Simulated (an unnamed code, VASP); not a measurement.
# GdIBr: PBE and r²SCAN

The system is a slab of composition GdIBr. A run at the r²SCAN level (3 atoms, 12×12×1 k mesh) took 70 s in the unnamed code, on 4 threads of an Intel Xeon Platinum 8488C (Sapphire Rapids).

Cell: 3 atoms, edges of 3.960, 3.960 and 32.000 Å, angles of 90°, 90° and 120°. Single point with forces, stress, populations and fields on a grid, computed with VASP 6.6.1. Settings: plane waves to 520 eV with PAW (Br, Gd, I); a 12×12×1 k mesh; spin-polarised; PBE-D3(BJ)+U (U = 6 eV on Gd). Result: no gap, largest force 0.015 eV/Å, net moment 7.76 μB.

The cell is the same as above. Single point with forces, stress, bands on a path and populations, run with the unnamed code. Settings: plane waves to 500 eV with PAW; a 12×12×1 k mesh; spin-polarised. r²SCAN took 70 s on 4 threads of an Intel Xeon Platinum 8488C (Sapphire Rapids). Result: no gap, largest force 0.140 eV/Å, net moment 7.97 μB.

The r²SCAN run was launched with `dft run input.yaml --threads 4 --pin off --max-ram 10240MiB --backend cpu --events-out ev --progress --plain --runs-dir out`.

Each time is the wall time of a single run on a shared host, where other jobs can slow it. The times of the unnamed code are those of a development build of December 2026. With spin, its times can include a search for a lower state. Some runs may not have reached the lowest state. Results belong to these settings; their convergence is not shown here.
